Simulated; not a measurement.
# The cost of calculations on C2H9ClGeSi

C2H9ClGeSi (SMILES CC[SiH2][GeH2][Cl]) has 14 atoms, and is taken here as neutral and with spin multiplicity 1. A run at the CCSD(T)/def2-SVP level (141 basis functions) finished in 6.3 s, on 4 threads of an AMD EPYC 9R45 (Zen 5).

Neighbour distances include: Ge–Cl 2.21 Å, Ge–Si 2.41 Å, Si–C 1.90 Å, C–C 1.53 Å. Single points, run with an electronic-structure code. Each one ran with 4 threads of an AMD EPYC 9R45 (Zen 5).

| Method | Basis | Energy (hartree) | Correlation energy (hartree) | Wall time | Notes |
| --- | --- | --- | --- | --- | --- |
| MP2 | def2-TZVPP (320 functions) | −2905.80999 | −0.92798 | 2.7 s | 21 frozen orbitals |
| CCSD(T) | def2-SVP (141 functions) | −2905.11339 | −0.84290 | 6.3 s | 21 frozen orbitals |

No ratio is drawn from the two times, since the runs differ in settings.

Another geometry was used too. Neighbour distances include: Ge–Cl 2.12 Å, Ge–Si 2.37 Å, Si–C 1.90 Å, C–C 1.53 Å. Single point, computed with an electronic-structure code. Settings: def2-SVP (141 functions); no search from other starts. r²SCAN-D4 took 0.64 s on 4 threads of an AMD EPYC 9R45 (Zen 5). Result: energy −2907.70115 hartree.

The CCSD(T)/def2-SVP run was launched with `dft run input.yaml --threads 4 --pin off --max-ram 7830MiB --events-out events.jsonl --progress --plain --runs-dir runs`.

Each time is the wall time of a single run on a host shared with other jobs, which makes it rough. The times of the program are those of a development build of December 2026. Unless noted, its times include a search for a lower state from other starts. The results hold for the settings shown, and need not be converged.
